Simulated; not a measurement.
MgH2SeO at 2 levels of theory: results, times and hardware

MgH2SeO (SMILES [OH][Mg][SeH]) has 5 atoms, and is taken here as neutral and with spin multiplicity 3, which need not be its ground state. A run at the PBE0/def2-TZVPD level (150 basis functions) finished in 64 s, on 1 thread of an Intel Xeon at 2.5 GHz (Skylake/Cascade Lake).

Neighbour distances: Mg–Se 2.43 Å, Mg–O 1.80 Å, Se–H 1.49 Å, O–H 0.96 Å. Single point, computed with an electronic-structure code. Settings: def2-TZVPD (150 functions); unrestricted. PBE0 took 64 s on 1 thread of an Intel Xeon at 2.5 GHz (Skylake/Cascade Lake). Result: energy −2677.56002 hartree.

Another geometry was used too. Neighbour distances: Mg–Se 2.35 Å, Mg–O 1.68 Å, Se–H 1.44 Å, O–H 0.95 Å. Single point, computed with an electronic-structure code. Settings: def2-SVP (74 functions); unrestricted; no search from other starts. r²SCAN-D4 took 20 s on 1 thread of an Intel Xeon at 2.5 GHz (Skylake/Cascade Lake). Result: energy −2677.48932 hartree.

A busy host probably lengthened the run of r²SCAN-D4.

The PBE0/def2-TZVPD run was launched with:
    dft run input.yaml --threads 1 --pin off --max-ram 2610MiB --events-out events.jsonl --progress --plain --runs-dir runs

Each time is the wall time of a single run on a shared host, where other jobs can slow it. The program was a development build of December 2026, and later builds may differ in speed. Unless noted, its times include a search for a lower state from other starts. Results belong to these settings; their convergence is not shown here.
